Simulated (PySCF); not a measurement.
# C2H4O: results and run times by method

C2H4O (SMILES [CH-]OC) has 7 atoms, and is taken here with a charge of −1 and with spin multiplicity 2. A run at the B3LYP-D3(BJ)/ma-def2-TZVP level (129 basis functions) needed 5.9 s in PySCF, on 1 thread of an Intel Xeon at 2.7 GHz.

Neighbour distances: C–O 1.38 to 1.44 Å, C–H 1.11 to 1.14 Å. Single points, run with PySCF 2.14.0 (with in-house routines). Settings: unrestricted; density fitting. Each one ran with 1 thread of an Intel Xeon at 2.7 GHz.
- B3LYP-D3(BJ) (ma-def2-TZVP, 129 functions): 5.9 s; energy −153.78258 hartree
- HSE06 (cc-pVDZ, 62 functions): 8.9 s; energy −153.52141 hartree

No cost ratio is given, since the runs differ in settings. The highest filled level lies above zero in at least one run, where the extra charge is then held only by the finite basis.

Times are wall-clock times, each measured once on a shared host, where other jobs can slow it. Results belong to these settings; their convergence is not shown here.
